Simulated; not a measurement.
# Timings for CH3STe: PBE, CCSD(T) and more

CH3STe has 6 atoms, and is taken here with a charge of +1 and with spin multiplicity 1. A run at the CCSD(T)/def2-TZVPP level (165 basis functions) finished in 28 s, on 2 threads of an Arm Neoverse V1. Every run below took under a minute.

Neighbour distances include: C–Te 2.00 Å, C–S 1.66 Å, Te–H 1.66 Å, S–H 1.35 Å. Single points, computed with an electronic-structure code. Settings: def2-TZVPP (165 functions); core potential. Hardware for each run: 2 threads of an Arm Neoverse V1.

| Method | Energy (hartree) | Correlation energy (hartree) | HOMO–LUMO gap (eV) | Wall time | Notes |
| --- | --- | --- | --- | --- | --- |
| PBE-D4 | −705.62678 | – | – | 1.9 s |  |
| r²SCAN-D4 | −705.90242 | – | – | 4.3 s |  |
| B3LYP-D4 | −705.96310 | – | – | 2.8 s |  |
| PBE0-D4 | −705.67175 | – | 4.15 | 2.9 s |  |
| ωB97M-V | −705.76723 | – | – | 12 s |  |
| CCSD(T) | −704.70516 | −0.82887 | – | 28 s | 10 frozen orbitals |

With matching settings and hardware, r²SCAN-D4 took about 2.2 times as long as PBE-D4, ωB97M-V about 6.2 times and CCSD(T) about 14 times.

The CCSD(T) run was launched with `dft run in.yaml --threads 2 --pin off --events-out ev --progress --plain --max-ram 4352MiB`.

Each time is the wall time of a single run on a host shared with other jobs, which makes it rough. The program was a development build of December 2026, and later builds may differ in speed. Unless noted, its times include a search for a lower state from other starts. The results hold for the settings shown, and need not be converged.
